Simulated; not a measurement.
# C3H3FO2Sn at 3 levels of theory: results, times and hardware

C3H3FO2Sn (SMILES C=C1C=[O+][Sn-]([F])[O]1) has 10 atoms, and is taken here as neutral and with spin multiplicity 1. A run at the CCSD(T)/def2-SVP level (125 basis functions) finished in 20 s, on 2 threads of an Intel Xeon 6975P-C (Granite Rapids). Every run below took under a minute.

Neighbour distances include: Sn–F 1.96 Å, Sn–O 2.11 to 2.35 Å, C–O 1.23 to 1.31 Å, C–C 1.36 to 1.47 Å. Single points, computed with an electronic-structure code. Settings: core potential. Each one ran with 2 threads of an Intel Xeon 6975P-C (Granite Rapids).
- MP2 (def2-TZVPP, 278 functions; 10 frozen orbitals): 12 s; energy −579.57150 hartree, correlation energy −1.49021 hartree
- CCSD(T) (def2-SVP, 125 functions; 10 frozen orbitals): 20 s; energy −578.72271 hartree, correlation energy −1.09611 hartree

No cost ratio is given, since the runs differ in settings.

Another geometry was used too. Neighbour distances include: Sn–F 2.08 Å, Sn–O 2.21 to 2.48 Å, C–O 1.23 to 1.31 Å, C–C 1.35 to 1.46 Å. Single point, computed with an electronic-structure code. Settings: def2-SVP (125 functions); no search from other starts; core potential. r²SCAN-D4 took 1.7 s on 2 threads of an Intel Xeon 6975P-C (Granite Rapids). Result: energy −580.38225 hartree, HOMO–LUMO gap 2.76 eV.

The CCSD(T)/def2-SVP run was launched with `dft run input.yaml --threads 2 --pin off --max-ram 5220MiB --events-out events.jsonl --progress --plain --runs-dir runs`.

Each time is the wall time of a single run on a shared host, where other jobs can slow it. The program was a development build of December 2026, and later builds may differ in speed. Unless noted, its times include a search for a lower state from other starts. The results hold for the settings shown, and need not be converged.
